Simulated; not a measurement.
Timings for BGeH3F2: HF and r²SCAN

BGeH3F2 has 7 atoms, and is taken here as neutral and with spin multiplicity 1. A run at the r²SCAN-D4/def2-SVP level (89 basis functions) took 1.6 s, on 2 threads of an AMD EPYC 7R43 (Zen 3). Every run below took under ten seconds.

Neighbour distances: Ge–F 1.96 Å, B–F 1.33 to 1.72 Å, Ge–H 1.62 Å, B–H 1.17 to 1.24 Å. Single points, computed with an electronic-structure code. Each one ran with 2 threads of an AMD EPYC 7R43 (Zen 3).

Method     Basis                    Energy (hartree)  HOMO–LUMO gap (eV)  Wall time  Notes
r²SCAN-D4  def2-SVP (89 functions)  −2302.83833       3.38                1.6 s      no search from other starts
HF         STO-3G (36 functions)    −2273.94673       –                   0.26 s

No cost ratio is given, since the runs differ in settings.

The r²SCAN-D4/def2-SVP run was launched with:
    dft run input.yaml --threads 2 --pin off --max-ram 4350MiB --events-out events.jsonl --progress --plain --runs-dir runs

Times are wall-clock times, each measured once on a shared host, where other jobs can slow it. The times of the program are those of a development build of December 2026. Unless noted, its times include a search for a lower state from other starts. The results hold for the settings shown, and need not be converged.
